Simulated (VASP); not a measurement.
Ti3Ga: results and run times by method

The system is a crystal of composition Ti3Ga. A relaxation of cell and atoms at the r²SCAN level (4 atoms, 7×7×7 k mesh) needed 9.9 min in VASP, with 1 MPI rank on an AMD EPYC (Zen 5).

Starting cell: 4 atoms, space group Fm-3m, edges of 4.525 Å, angles of 60°, 16.38 Å³ per atom. Relaxations of cell and atoms, run with VASP 6.6.1. Settings: no spin polarisation.

Method  Basis                      k mesh  Relaxed volume (Å³/atom)  Gap (eV)  Wall time  Hardware
LDA     PAW (Ga_d, Ti_sv), 500 eV  7×7×7   15.15                     none      88 s       1 MPI rank, Intel Xeon
PBEsol  PAW (Ga_d, Ti_sv), 500 eV  6×6×6   15.68                     none      2.2 min    1 MPI rank, AMD EPYC 7R43 (Zen 3)
r²SCAN  PAW (Ga_d, Ti_sv), 550 eV  7×7×7   16.19                     none      9.9 min    1 MPI rank, AMD EPYC (Zen 5)

No ratio to LDA is drawn for r²SCAN, since the runs differ in hardware and settings. The time of r²SCAN includes a first relaxation with PBE, which took 1.7 min.

Each step of the r²SCAN run was launched with:
    mpirun -np 1 vasp_std > vasp.out

Each time is the wall time of a single run on a host shared with other jobs, which makes it rough. Results belong to these settings; their convergence is not shown here.
